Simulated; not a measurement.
# Timings for CH8O2Si2: LDA and B3LYP5

CH8O2Si2 has 13 atoms, and is taken here with a charge of +1 and with spin multiplicity 2. A run at the B3LYP5/cc-pVTZ-DK level (270 basis functions) took 35 s, on 4 threads of an Arm Neoverse V1. Every run below took under a minute.

Neighbour distances: Si–O 1.63 to 1.64 Å, C–O 1.41 Å, Si–H 1.48 to 1.49 Å, C–H 1.09 to 1.10 Å. Single points, run with an electronic-structure code. Settings: unrestricted. Each run used 4 threads of an Arm Neoverse V1.
- LDA (6-31G*, 94 functions; scalar-relativistic; also forces): 4.4 s; energy −769.41885 hartree
- B3LYP5 (cc-pVTZ-DK, 270 functions): 35 s; energy −773.35257 hartree

No cost ratio is given, since the runs differ in settings.

The B3LYP5/cc-pVTZ-DK run was launched with `dft run in.yaml --threads 4 --pin off --events-out ev --progress --plain --max-ram 10444MiB`.

Times are wall-clock times, each measured once on a host shared with other jobs, which makes it rough. The program was a development build of December 2026, and later builds may differ in speed. Unless noted, its times include a search for a lower state from other starts. Results belong to these settings; their convergence is not shown here.
